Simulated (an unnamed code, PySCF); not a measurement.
# Si4H9Cl at 4 levels of theory: results, times and hardware

Si4H9Cl (SMILES [SiH3][SiH]([SiH3])[SiH2]Cl) has 14 atoms, and is taken here as neutral and with spin multiplicity 1. A run at the CCSD(T)/def2-SVP level (135 basis functions) took 12 s in the unnamed code, on 2 threads of an Intel Xeon Platinum 8488C (Sapphire Rapids).

Neighbour distances: Si–Cl 2.10 Å, Si–Si 2.36 Å, Si–H 1.49 to 1.50 Å. Single points, computed with the unnamed code. Each one ran with 2 threads of an Intel Xeon Platinum 8488C (Sapphire Rapids).

| Method | Basis | Energy (hartree) | Correlation energy (hartree) | Wall time | Notes |
| --- | --- | --- | --- | --- | --- |
| MP2 | def2-TZVPP (336 functions) | −1621.26407 | −0.69252 | 16 s | 25 frozen orbitals |
| CCSD(T) | def2-SVP (135 functions) | −1620.64692 | −0.64448 | 12 s | 25 frozen orbitals |

No cost ratio is given, since the runs differ in settings.

Another geometry was used too. Neighbour distances: Si–Cl 2.04 Å, Si–Si 2.33 to 2.34 Å, Si–H 1.46 to 1.48 Å. TDDFT calculation with polarisability and fields on a grid, computed with PySCF 2.14.0 (with in-house routines). Settings: def2-SVPD (195 functions); density fitting; PBE0 (6 singlets and 2 triplets). Result: lowest singlet excitation 5.83 eV, HOMO–LUMO gap 7.08 eV.

Neighbour distances: Si–Cl 2.04 Å, Si–Si 2.33 to 2.34 Å, Si–H 1.46 to 1.48 Å. Single point, run with the unnamed code. Settings: def2-SVP (135 functions); no search from other starts. r²SCAN-D4 took 2.4 s on 2 threads of an Intel Xeon Platinum 8488C (Sapphire Rapids). Result: energy −1622.97156 hartree, HOMO–LUMO gap 5.90 eV.

The CCSD(T)/def2-SVP run was launched with `dft run input.yaml --threads 2 --pin off --max-ram 5220MiB --events-out events.jsonl --progress --plain --runs-dir runs`.

Each time is the wall time of a single run on a host shared with other jobs, which makes it rough. The unnamed code was a development build of December 2026, and later builds may differ in speed. Unless noted, its times include a search for a lower state from other starts. The results hold for the settings shown, and need not be converged.
